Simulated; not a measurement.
# How long does PBE0 take for Si2HF?

Si2HF (SMILES F[Si]#[SiH]) has 4 atoms, and is taken here as neutral and with spin multiplicity 1. A geometry optimisation at the PBE0-D4/def2-TZVP level (111 basis functions) finished in 27 s, on 2 threads of an Intel Xeon 6975P-C (Granite Rapids).

Neighbour distances: Si–Si 2.28 Å, Si–F 1.68 Å, Si–H 1.52 Å. Single points, computed with an electronic-structure code. Each run used 2 threads of an Arm Neoverse V2.

| Method | Basis | Energy (hartree) | Wall time | Notes |
| --- | --- | --- | --- | --- |
| r²SCAN-D4 | def2-SVP (55 functions) | −678.98294 | 0.70 s | no search from other starts |
| HF | STO-3G (24 functions) | −669.69608 | 0.06 s |  |

No ratio is drawn from the two times, since the runs differ in settings.

Neighbour distances at the start: Si–Si 2.17 Å, Si–F 1.70 Å, Si–H 1.50 Å. Geometry optimisation, run with an electronic-structure code. Settings: def2-TZVP (111 functions). PBE0-D4 took 27 s on 2 threads of an Intel Xeon 6975P-C (Granite Rapids). Result: energy −679.10610 hartree, dipole 0.23 D.

The PBE0-D4/def2-TZVP run was launched with `dft run in.yaml --threads 2 --pin off --events-out ev --progress --plain --max-ram 4352MiB`.

Each time is the wall time of a single run on a host shared with other jobs, which makes it rough. The program was a development build of December 2026, and later builds may differ in speed. Unless noted, its times include a search for a lower state from other starts. The results hold for the settings shown, and need not be converged.
